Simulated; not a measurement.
# Timings for C3H5NO: PBE and B3LYP

C3H5NO has 10 atoms, and is taken here with a charge of +1 and with spin multiplicity 2. A run at the B3LYP-D3(BJ)-ATM/cc-pVDZ level (95 basis functions) took 2.4 s, on 2 threads of an Arm Neoverse V1.

Neighbour distances include: C–O 1.16 Å, C–N 1.43 Å, C–C 1.32 to 1.50 Å, N–H 1.01 Å. Single points, run with an electronic-structure code. Settings: unrestricted. Each run used 2 threads of an Arm Neoverse V1.

| Method | Basis | Energy (hartree) | Wall time |
| --- | --- | --- | --- |
| PBE-D3(BJ)-ATM | def2-TZVPD (233 functions) | −246.76242 | 30 s |
| B3LYP-D3(BJ)-ATM | cc-pVDZ (95 functions) | −246.97102 | 2.4 s |

No ratio is drawn from the two times, since the runs differ in settings.

The B3LYP-D3(BJ)-ATM/cc-pVDZ run was launched with `dft run in.yaml --threads 2 --pin off --events-out ev --progress --plain --max-ram 4352MiB`.

Times are wall-clock times, each measured once on a host shared with other jobs, which makes it rough. The times of the program are those of a development build of December 2026. Unless noted, its times include a search for a lower state from other starts. Results belong to these settings; their convergence is not shown here.
